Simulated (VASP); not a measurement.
# The cost of calculations on W3Au12Se6

The system is an interface cell of composition W3Au12Se6. A run at the r²SCAN level (21 atoms, 6×6×1 k mesh) needed 72 min in VASP, with 1 MPI rank on an AMD EPYC (Zen 5).

Cell: 21 atoms, edges of 5.664, 5.664 and 25.275 Å, angles of 90°, 90° and 120°. Single point with forces, stress and fields on a grid, run with VASP 6.6.1. Settings: plane waves to 400 eV with PAW (Au, Se, W_sv); a 6×6×1 k mesh; no spin polarisation. PBEsol took 56 min with 1 MPI rank on an Intel Xeon Platinum 8259CL (Cascade Lake). Result: no gap, largest force 0.044 eV/Å.

Another structure of this composition: 21 atoms, edges of 5.739, 5.739 and 25.022 Å, angles of 90°, 90° and 120°. Single point with forces and stress, run with VASP 6.6.1. Settings: plane waves to 440 eV with PAW (Au, Se, W_sv); a 6×6×1 k mesh; no spin polarisation. r²SCAN took 72 min with 1 MPI rank on an AMD EPYC (Zen 5). Result: no gap, largest force 0.071 eV/Å.

The time of r²SCAN includes a first step with PBE, which took 18 min.

Each step of the r²SCAN run was launched with `mpirun -np 1 vasp_std > vasp.out`.

Times are wall-clock times, each measured once on a shared host, where other jobs can slow it. Results belong to these settings; their convergence is not shown here.
